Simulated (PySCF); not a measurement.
# The cost of calculations on C5H14OSi2

C5H14OSi2 (SMILES CCC(=C[SiH3])[SiH](C)O) has 22 atoms, and is taken here as neutral and with spin multiplicity 1. An NMR calculation at the PBE0/pcSseg-1 level (220 basis functions) finished in 83 s in PySCF, on 1 thread of an Arm Neoverse N1.

Neighbour distances include: Si–O 1.67 Å, Si–C 1.87 to 1.90 Å, C–C 1.35 to 1.53 Å, Si–H 1.49 to 1.50 Å. NMR calculations, computed with PySCF 2.14.0 (with in-house routines). Settings: pcSseg-1 (220 functions); density fitting. Each one ran with 1 thread of an Arm Neoverse N1.

| Method | Mean C shielding (ppm) | Mean H shielding (ppm) | HOMO–LUMO gap (eV) | Wall time | Notes |
| --- | --- | --- | --- | --- | --- |
| KT2 | 111.0 | 28.78 | 4.65 | 1.7 min |  |
| PBE0 | 108.4 | 28.79 | 6.70 | 83 s | continuum solvent, tetrahydrofuran |

No cost ratio is given, since the runs differ in settings.

Each time is the wall time of a single run on a host shared with other jobs, which makes it rough. The results hold for the settings shown, and need not be converged.
